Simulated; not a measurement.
# Ru16NO at 3 levels of theory: results, times and hardware

The system is a slab of composition Ru16NO. A run at the r²SCAN level (18 atoms, 6×6×1 k mesh) needed 15 s, on one NVIDIA H100 GPU and 2 threads of an AMD EPYC 7R13 (Zen 3).

Cell: 18 atoms, edges of 5.400, 5.400 and 22.915 Å, angles of 90°, 90° and 60°. Single points with forces, run with an electronic-structure code. Settings: a 6×6×1 k mesh; no spin polarisation. Each one ran with one NVIDIA H100 GPU and 2 threads of an AMD EPYC 7R13 (Zen 3).

| Method | Basis | Gap (eV) | Largest force (eV/Å) | Wall time |
| --- | --- | --- | --- | --- |
| LDA | PAW, 420 eV | none | 1.464 | 6.2 s |
| PBE | PAW, 420 eV | none | 0.780 | 5.9 s |
| r²SCAN | PAW, 500 eV | none | 1.130 | 15 s |

No ratio to PBE is drawn for r²SCAN, since the runs differ in settings. The forces show that the atoms are well away from equilibrium.

Each time is the wall time of a single run on a shared host, where other jobs can slow it. Other jobs may have used the GPU too. The program was a development build of December 2026, and later builds may differ in speed. The results hold for the settings shown, and need not be converged.
